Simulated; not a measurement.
# What LDA and CCSD(T) cost for Si2H4OCl

Si2H4OCl (SMILES [SiH3]O[SiH]Cl) has 8 atoms, and is taken here as neutral and with spin multiplicity 2. A run at the CCSD(T)/def2-TZVPP level (213 basis functions) took 77 s, on 4 threads of an Intel Xeon Platinum 8581C (Emerald Rapids). Every run below took under five minutes.

Neighbour distances: Si–Cl 2.06 Å, Si–O 1.62 to 1.65 Å, Si–H 1.48 to 1.49 Å. Single points, computed with an electronic-structure code. Settings: unrestricted. Each one ran with 4 threads of an Intel Xeon Platinum 8581C (Emerald Rapids).

| Method | Basis | Energy (hartree) | Correlation energy (hartree) | Dipole (D) | Wall time | Notes |
| --- | --- | --- | --- | --- | --- | --- |
| LDA | def2-TZVPP (213 functions) | −1112.58897 | – | – | 0.80 s |  |
| BLYP-D4 | def2-TZVPP (213 functions) | −1116.95721 | – | – | 1.4 s |  |
| B97M-V | def2-TZVPP (213 functions) | −1116.67362 | – | – | 4.6 s |  |
| r²SCAN-D4 | def2-TZVPP (213 functions) | −1116.84991 | – | 1.00 | 2.9 s | also forces |
| HSE06-D4 | def2-TZVPP (213 functions) | −1116.46710 | – | – | 2.5 s |  |
| PBE0-D4 | def2-TZVPP (213 functions) | −1116.49191 | – | – | 2.2 s |  |
| ωB97X-V | def2-TZVPP (213 functions) | −1116.77748 | – | – | 5.5 s |  |
| B2PLYP | def2-TZVPP (213 functions) | −1116.54729 | – | – | 2.9 s | 16 frozen orbitals |
| MP2 | def2-QZVPP (387 functions) | −1115.47269 | −0.69998 | – | 9.0 s | 16 frozen orbitals |
| RPA@PBE | def2-TZVPP (213 functions) | −1115.78634 | −1.11106 | – | 2.4 s | 16 frozen orbitals |
| CCSD(T) | def2-TZVPP (213 functions) | −1115.45381 | −0.71676 | – | 77 s | 16 frozen orbitals |

No ratio to LDA/def2-TZVPP is drawn for the higher levels, because of different settings or searches for a lower state.

The CCSD(T)/def2-TZVPP run was launched with `dft run in.yaml --threads 4 --pin off --events-out ev --progress --plain --max-ram 10444MiB`.

Each time is the wall time of a single run on a host shared with other jobs, which makes it rough. The program was a development build of December 2026, and later builds may differ in speed. Unless noted, its times include a search for a lower state from other starts. The results hold for the settings shown, and need not be converged.
